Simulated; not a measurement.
# What PBE and CCSD(T) cost for CH5BFSi

CH5BFSi has 9 atoms, and is taken here with a charge of +1 and with spin multiplicity 1. A run at the CCSD(T)/def2-TZVPP level (205 basis functions) took 69 s, on 2 threads of an Intel Xeon Platinum 8259CL (Cascade Lake). Every run below took under five minutes.

Neighbour distances include: Si–C 1.74 Å, B–F 1.62 Å, B–C 1.44 Å, Si–H 1.47 Å. Single points, computed with an electronic-structure code. Settings: def2-TZVPP (205 functions). Each run used 2 threads of an Intel Xeon Platinum 8259CL (Cascade Lake).

| Method | Energy (hartree) | Correlation energy (hartree) | HOMO–LUMO gap (eV) | Wall time | Notes |
| --- | --- | --- | --- | --- | --- |
| PBE-D4 | −454.70304 | – | – | 3.9 s |  |
| r²SCAN-D4 | −454.93411 | – | – | 5.5 s |  |
| B3LYP-D4 | −455.08561 | – | – | 3.8 s |  |
| PBE0-D4 | −454.74242 | – | 5.46 | 3.5 s |  |
| ωB97M-V | −454.96163 | – | – | 11 s |  |
| CCSD(T) | −454.29116 | −0.68212 | – | 69 s | 8 frozen orbitals |

With matching settings and hardware, r²SCAN-D4 took about 1.4 times as long as PBE-D4, ωB97M-V about 2.9 times and CCSD(T) about 18 times.

The CCSD(T) run was launched with `dft run in.yaml --threads 2 --pin off --events-out ev --progress --plain --max-ram 4352MiB`.

Times are wall-clock times, each measured once on a shared host, where other jobs can slow it. The times of the program are those of a development build of December 2026. Unless noted, its times include a search for a lower state from other starts. Results belong to these settings; their convergence is not shown here.
